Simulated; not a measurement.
# K2SO3 at 2 levels of theory: results, times and hardware

The system is a crystal of composition K2SO3. A relaxation of cell and atoms at the r²SCAN level (12 atoms, 3×3×4 k mesh) needed 85 s, on 1 thread of an Arm Neoverse V2. Every run below took under five minutes.

Starting cell: 12 atoms, space group P-3m1, edges of 6.036, 6.036 and 7.117 Å, angles of 90°, 90° and 120°, 18.71 Å³ per atom. Relaxations of cell and atoms, computed with an electronic-structure code. Settings: no spin polarisation.
- PBE (plane waves to 420 eV with PAW; 6×6×4 mesh): 98 s on 1 thread of an Arm Neoverse V1; relaxed volume 18.76 Å³/atom, gap 4.88 eV
- r²SCAN (plane waves to 500 eV with PAW; 3×3×4 mesh): 85 s on 1 thread of an Arm Neoverse V2; relaxed volume 17.74 Å³/atom, gap 5.37 eV

No cost ratio is given, since the runs differ in hardware and settings.

The r²SCAN run was launched with `dft run input.yaml --threads 1 --pin off --max-ram 3072MiB --backend cpu --events-out ev --progress --plain --runs-dir out`.

Times are wall-clock times, each measured once on a host shared with other jobs, which makes it rough. The program was a development build of December 2026, and later builds may differ in speed. Gaps are read on the k mesh, which can miss the band edges. Results belong to these settings; their convergence is not shown here.
